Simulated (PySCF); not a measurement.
The cost of calculations on CH6GeO2Si

CH6GeO2Si (SMILES O=C(O)[SiH2][GeH3]) has 11 atoms, and is taken here as neutral and with spin multiplicity 1. An NMR calculation at the PBE0/pcSseg-1 level (146 basis functions) finished in 12 s in PySCF, on 1 thread of an Arm Neoverse V2. Every run below took under a minute.

Neighbour distances include: Ge–Si 2.33 Å, Si–C 1.92 Å, C–O 1.20 to 1.34 Å, Ge–H 1.50 Å. NMR calculations with field gradients, run with PySCF 2.14.0 (with in-house routines). Settings: density fitting. Hardware for each run: 1 thread of an Arm Neoverse V2.

Method  Basis                     Mean C shielding (ppm)  Mean H shielding (ppm)  HOMO–LUMO gap (eV)  Wall time  Notes
KT2     3-21G (74 functions)      65.0                    29.05                   4.86                7.3 s      also a triplet excitation
PBE0    pcSseg-1 (146 functions)  4.8                     27.50                   6.92                12 s

No cost ratio is given, since the runs differ in settings.

Each time is the wall time of a single run on a shared host, where other jobs can slow it. The results hold for the settings shown, and need not be converged.
